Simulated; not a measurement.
# C2H3LiMgSi: results and run times by method

C2H3LiMgSi has 8 atoms, and is taken here as neutral and with spin multiplicity 1. A run at the CCSD(T)/def2-TZVP level (163 basis functions) took 31 s, on 2 threads of an Intel Xeon Platinum 8259CL (Cascade Lake). Every run below took under a minute.

Neighbour distances include: Mg–Si 2.53 Å, Si–C 1.87 Å, Mg–C 2.28 to 2.35 Å, Li–Mg 2.73 Å. Single points, run with an electronic-structure code. Hardware for each run: 2 threads of an Intel Xeon Platinum 8259CL (Cascade Lake).
- PBE0 (def2-TZVPD, 196 functions; also forces): 6.9 s; energy −574.74656 hartree, HOMO–LUMO gap 4.50 eV, dipole 5.57 D
- CCSD(T) (def2-TZVP, 163 functions; 8 frozen orbitals): 31 s; energy −574.18726 hartree, correlation energy −0.72644 hartree

No cost ratio is given, since the runs differ in settings.

The CCSD(T)/def2-TZVP run was launched with `dft run input.yaml --threads 2 --pin off --max-ram 4350MiB --events-out events.jsonl --progress --plain --runs-dir runs`.

Each time is the wall time of a single run on a shared host, where other jobs can slow it. The times of the program are those of a development build of December 2026. Unless noted, its times include a search for a lower state from other starts. The results hold for the settings shown, and need not be converged.
